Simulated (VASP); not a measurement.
ZrPtGe at 3 levels of theory: results, times and hardware

The system is a crystal of composition ZrPtGe. A run at the HSE06 level (3 atoms, 6×6×6 k mesh) took 30 min in VASP, with 4 MPI ranks on an Intel Xeon Platinum 8488C (Sapphire Rapids).

Cell: 3 atoms, space group F-43m, edges of 4.363 Å, angles of 60°, 19.57 Å³ per atom. Single points, run with VASP 6.6.1. Settings: plane waves to 410 eV with PAW (Ge_d, Pt, Zr_sv); a 6×6×6 k mesh; no spin polarisation.

Method  Gap (eV)  Pressure (GPa)  Wall time  Hardware                                                  Notes
HF      5.51      5.2             1.8 h      4 MPI ranks, AMD EPYC 7R13 (Zen 3)
HSE06   1.56      −1.4            30 min     4 MPI ranks, Intel Xeon Platinum 8488C (Sapphire Rapids)
PBE0    2.23      −1.4            50 min     4 MPI ranks, Intel Xeon Platinum 8375C (Ice Lake)         also fields on a grid

No ratio to HF is drawn for HSE06 or PBE0, since the runs differ in hardware or settings. The times of HF, HSE06 and PBE0 include a first step with PBE, which took 8.1 s, 6.1 s and 10 s.

The starting cell is the same as above. Relaxation of cell and atoms, computed with VASP 6.6.1. Settings: plane waves to 500 eV with PAW (Ge_d, Pt, Zr_sv); a 4×4×4 k mesh; no spin polarisation. HSE06 took 1.8 h with 1 MPI rank on an Intel Xeon Platinum 8375C (Ice Lake). Result: relaxed volume 19.40 Å³/atom, gap 1.59 eV.

The time of HSE06 includes a first relaxation with PBE, which took 44 s.

Each step of the HSE06 (single point) run was launched with:
    mpirun -np 4 vasp_std > vasp.out

Each time is the wall time of a single run on a shared host, where other jobs can slow it. Gaps are read on the k mesh, which can miss the band edges. Results belong to these settings; their convergence is not shown here.
